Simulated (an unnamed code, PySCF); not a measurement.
# How long does B3LYP take for C4H10Si?

C4H10Si (SMILES [SiH3]CC1CC1) has 15 atoms, and is taken here as neutral and with spin multiplicity 1. An NMR calculation at the B3LYP/pcSseg-1 level (142 basis functions) finished in 10 s in PySCF, on 1 thread of an Arm Neoverse V2.

Neighbour distances: Si–C 1.89 Å, C–C 1.50 to 1.51 Å, Si–H 1.50 Å, C–H 1.09 to 1.10 Å. NMR calculations, computed with PySCF 2.14.0 (with in-house routines). Settings: pcSseg-1 (142 functions); density fitting. Each run used 1 thread of an Arm Neoverse V2.

| Method | Mean C shielding (ppm) | Mean H shielding (ppm) | HOMO–LUMO gap (eV) | Wall time |
| --- | --- | --- | --- | --- |
| OPBE | 173.7 | 29.75 | 6.92 | 15 s |
| PBE | 168.1 | 29.72 | 6.68 | 15 s |
| B3LYP | 168.3 | 29.98 | 8.28 | 10 s |
| CAM-B3LYP | 172.5 | 29.93 | 11.03 | 14 s |
| PBE0 | 174.0 | 29.84 | 8.73 | 10 s |

At the same numerical settings on the same kind of machine, PBE0 took about 0.67 times as long as PBE. A ratio under one can come from fewer iterations or a quieter host.

Another geometry was used too. Neighbour distances: Si–C 1.90 Å, C–C 1.50 to 1.51 Å, Si–H 1.46 Å, C–H 1.08 to 1.09 Å. Single point, computed with the unnamed code. Settings: def2-SVP (124 functions); no search from other starts. r²SCAN-D4 result: energy −447.56446 hartree.

The r²SCAN-D4/def2-SVP run was launched with `dft run input.yaml --threads 2 --pin off --max-ram 4350MiB --events-out events.jsonl --progress --plain --runs-dir runs`.

Each time is the wall time of a single run on a host shared with other jobs, which makes it rough. The results hold for the settings shown, and need not be converged.
